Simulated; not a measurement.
The cost of calculations on C2H10NPSi

C2H10NPSi (SMILES CN(C)[SiH2]P) has 15 atoms, and is taken here as neutral and with spin multiplicity 1. A run at the r²SCAN-D4/def2-SVP level (128 basis functions) took 2.8 s, on 2 threads of an Intel Xeon at 2.7 GHz. Every run below took under ten seconds.

Neighbour distances include: Si–P 2.24 Å, Si–N 1.72 Å, C–N 1.44 Å, P–H 1.38 Å. Single points, computed with an electronic-structure code. Each run used 2 threads of an Intel Xeon at 2.7 GHz.

Method     Basis                     Energy (hartree)  Wall time  Notes
r²SCAN-D4  def2-SVP (128 functions)  −767.39380        2.8 s      no search from other starts
HF         STO-3G (43 functions)     −756.90913        0.41 s

No cost ratio is given, since the runs differ in settings.

The r²SCAN-D4/def2-SVP run was launched with:
    dft run input.yaml --threads 2 --pin off --max-ram 4350MiB --events-out events.jsonl --progress --plain --runs-dir runs

Each time is the wall time of a single run on a shared host, where other jobs can slow it. The times of the program are those of a development build of December 2026. Unless noted, its times include a search for a lower state from other starts. Results belong to these settings; their convergence is not shown here.
